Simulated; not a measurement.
# The cost of calculations on CHMgSi

CHMgSi (SMILES [C]1=[Si+][MgH-]1) has 4 atoms, and is taken here as neutral and with spin multiplicity 2. A run at the CCSD(T)/def2-TZVPP level (119 basis functions) took 53 s, on 1 thread of an Arm Neoverse V2.

Neighbour distances: Mg–Si 3.02 Å, Si–C 1.69 Å, Mg–C 2.11 Å, Mg–H 1.70 Å. Single points, run with an electronic-structure code. Settings: unrestricted. Each one ran with 1 thread of an Arm Neoverse V2.

| Method | Basis | Energy (hartree) | Correlation energy (hartree) | Dipole (D) | Wall time | Notes |
| --- | --- | --- | --- | --- | --- | --- |
| PBE0 | def2-TZVPD (124 functions) | −527.86226 | – | 1.02 | 16 s | also forces |
| CCSD(T) | def2-TZVPP (119 functions) | −527.35238 | −0.48002 | – | 53 s | 7 frozen orbitals |

No cost ratio is given, since the runs differ in settings. ⟨S²⟩ of the unrestricted determinant reaches 1.22, against 0.75 for a pure spin state. The T1 diagnostic reaches 0.060, so coupled cluster is less dependable here than usual.

Another geometry was used too. Neighbour distances: Mg–Si 2.64 Å, Si–C 1.74 Å, Mg–C 2.10 Å, Mg–H 1.67 Å. Single point, computed with an electronic-structure code. Settings: def2-SVP (55 functions); unrestricted; no search from other starts. r²SCAN-D4 took 2.9 s on 1 thread of an Arm Neoverse V2. Result: energy −527.84041 hartree.

The CCSD(T)/def2-TZVPP run was launched with `dft run input.yaml --threads 1 --pin off --max-ram 2610MiB --events-out events.jsonl --progress --plain --runs-dir runs`.

Each time is the wall time of a single run on a host shared with other jobs, which makes it rough. The program was a development build of December 2026, and later builds may differ in speed. Unless noted, its times include a search for a lower state from other starts. The results hold for the settings shown, and need not be converged.
